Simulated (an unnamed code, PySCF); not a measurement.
# Timings for SiH3S: PBE, CCSD(T) and more

SiH3S (SMILES [SiH2]S) has 5 atoms, and is taken here as neutral and with spin multiplicity 4, which need not be its ground state. A run at the CCSD(T)/def2-TZVP level (92 basis functions) finished in PySCF, on 1 thread of an Intel Xeon Platinum 8259CL (Cascade Lake).

Neighbour distances: Si–S 2.13 Å, S–H 1.34 Å, Si–H 1.49 Å. Single points, run with the unnamed code. Settings: STO-3G (21 functions); unrestricted. Each one ran with 1 thread of an Intel Xeon Platinum 8488C (Sapphire Rapids).

| Method | Energy (hartree) | Correlation energy (hartree) | Wall time | Notes |
| --- | --- | --- | --- | --- |
| PBE | −681.00585 | – | 2.1 s |  |
| revPBE | −681.22543 | – | 2.0 s |  |
| r²SCAN | −681.32096 | – | 3.9 s |  |
| HF | −680.19605 | – | 0.18 s |  |
| HSE06 | −681.09557 | – | 1.8 s |  |
| PBE0 | −681.10937 | – | 1.6 s |  |
| ωB97M-V | −681.40066 | – | 16 s |  |
| B2PLYP | −681.04231 | – | 1.9 s | 10 frozen orbitals |
| MP2 | −680.23628 | −0.04022 | 0.18 s | 10 frozen orbitals |
| RPA@PBE | −680.30785 | −0.13962 | 3.0 s | 10 frozen orbitals |
| CCSD(T) | −680.25964 | −0.06359 | 0.28 s | 10 frozen orbitals |
| CCSDT | −680.25987 | −0.06382 | 0.56 s | 10 frozen orbitals |
| CCSDT(Q) | −680.25988 | −0.06383 | 0.70 s | 10 frozen orbitals |
| CCSDTQ | −680.25988 | −0.06383 | 26 s | 10 frozen orbitals |
| full CI | −680.25987 | – | 0.60 s | 10 frozen orbitals |

No ratio to PBE is drawn for the higher levels, because of different settings or searches for a lower state. CCSDTQ lies 0.24 millihartree below CCSD(T).

The geometry is the same as above. Single points, run with PySCF 2.14.0. Settings: def2-TZVP (92 functions); unrestricted. Each one ran with 1 thread of an Intel Xeon Platinum 8259CL (Cascade Lake).

| Method | Energy (hartree) | Correlation energy (hartree) | Dipole (D) | Notes |
| --- | --- | --- | --- | --- |
| PBE | −688.94145 | – | 0.63 |  |
| r²SCAN | −689.21197 | – | 1.10 |  |
| PBE0 | −689.00086 | – | 1.23 |  |
| B2PLYP | −689.00109 | – | – | 10 frozen orbitals |
| CCSD(T) | −688.31709 | −0.30365 | – | 10 frozen orbitals |

The CCSD(T)/def2-TZVP run was launched with `OMP_NUM_THREADS=1 python run.py`.

Each time is the wall time of a single run on a host shared with other jobs, which makes it rough. The times of the unnamed code are those of a development build of December 2026. Unless noted, its times include a search for a lower state from other starts. The results hold for the settings shown, and need not be converged.
